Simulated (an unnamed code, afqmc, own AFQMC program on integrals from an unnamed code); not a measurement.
# H2OBr at 14 levels of theory: results, times and hardware

H2OBr has 4 atoms, and is taken here as neutral and with spin multiplicity 2.

Neighbour distances: Br–H 1.76 Å, O–H 0.96 to 1.05 Å. The geometry need not be a minimum. Single points, computed with the unnamed code.

| Method | Basis | Energy (hartree) | Correlation energy (hartree) | Wall time | Hardware | Notes |
| --- | --- | --- | --- | --- | --- | --- |
| PBE | cc-pVDZ (51 functions) | −2650.02738 | – | 7.5 s | 1 thread, Arm Neoverse V2 | unrestricted |
| r²SCAN | cc-pVDZ (51 functions) | −2650.43917 | – | 36 s | 1 thread, Arm Neoverse V2 | unrestricted |
| HF | cc-pVDZ (51 functions) | −2648.35577 | – | 2.8 s | 1 thread, Arm Neoverse V2 | unrestricted |
| B3LYP | cc-pVDZ (51 functions) | −2650.52066 | – | 8.0 s | 1 thread, Arm Neoverse V2 | unrestricted |
| PBE0 | cc-pVDZ (51 functions) | −2650.11075 | – | 6.5 s | 1 thread, Arm Neoverse V2 | unrestricted |
| ωB97M-V | cc-pVDZ (51 functions) | −2650.31211 | – | 24 s | 1 thread, Arm Neoverse V2 | unrestricted |
| B2PLYP | cc-pVDZ (51 functions) | −2649.98802 | – | 6.5 s | 1 thread, Arm Neoverse V2 | 15 frozen orbitals; unrestricted |
| MP2 | def2-SVP (56 functions) | −2648.42391 | −0.42112 | 4.6 s | 1 thread, Arm Neoverse V2 | 10 frozen orbitals; unrestricted |
| RPA@PBE | cc-pVDZ (51 functions) | −2648.84143 | −0.54658 | 12 s | 1 thread, Arm Neoverse V2 | 15 frozen orbitals; unrestricted |
| MRCISD+Q(3,3) | cc-pVDZ (51 functions) | −2648.68905 | – | 8.0 s | 1 thread, Arm Neoverse V2 | frozen core; restricted open-shell |
| CCSD(T) | cc-pVDZ (51 functions) | −2648.69173 | −0.33596 | 13 s | 1 thread, Arm Neoverse V2 | 15 frozen orbitals; unrestricted |
| CCSD(T) | def2-QZVPP (206 functions) | −2648.95863 | −0.48603 | 18 s | 1 × NVIDIA H100 + 1 thread, AMD EPYC 7R13 (Zen 3) | 15 frozen orbitals; unrestricted |
| CCSDT(Q) | cc-pVDZ (51 functions) | −2648.69295 | −0.33718 | 49 s | 1 thread, Arm Neoverse V2 | 15 frozen orbitals; unrestricted |
| full CI | STO-3G (25 functions) | −2619.63576 | – | 1.4 s | 1 thread, Arm Neoverse V2 | 15 frozen orbitals; restricted open-shell |

No ratio to PBE/cc-pVDZ is drawn for the higher levels, because of different hardware or settings or searches for a lower state. CCSDT(Q)/cc-pVDZ lies 1.22 millihartree below CCSD(T)/cc-pVDZ.

The geometry is the same as above. Single point, run with afqmc (an in-house AFQMC program). Settings: cc-pVTZ (101 functions); unrestricted; 15 correlated electrons; integrals made beforehand. AFQMC/CISD (phaseless, with the CISD trial state; statistical error 0.23 millihartree) result: energy −2648.91080 hartree.

The AFQMC/CISD/cc-pVTZ run was launched with `afqmc ham --method phaseless --trial cisd --walkers 1400 --populations 20 --least-time 60 --time-step 0.005 --steps-per-block 50 --equilibration-blocks 28 --max-blocks 4000 --target-error 0.00023 --factor-cut 1e-05 --start spin_pure --seed 9475 --release-times 0.24,0.51,0.99,1.5 --release-step 0.03 --release-every 4 --taylor-order 6`.

Times are wall-clock times, each measured once on a shared host, where other jobs can slow it. Other jobs may have used the GPU too. The unnamed code was a development build of December 2026, and later builds may differ in speed. Unless noted, its times include a search for a lower state from other starts. The results hold for the settings shown, and need not be converged.
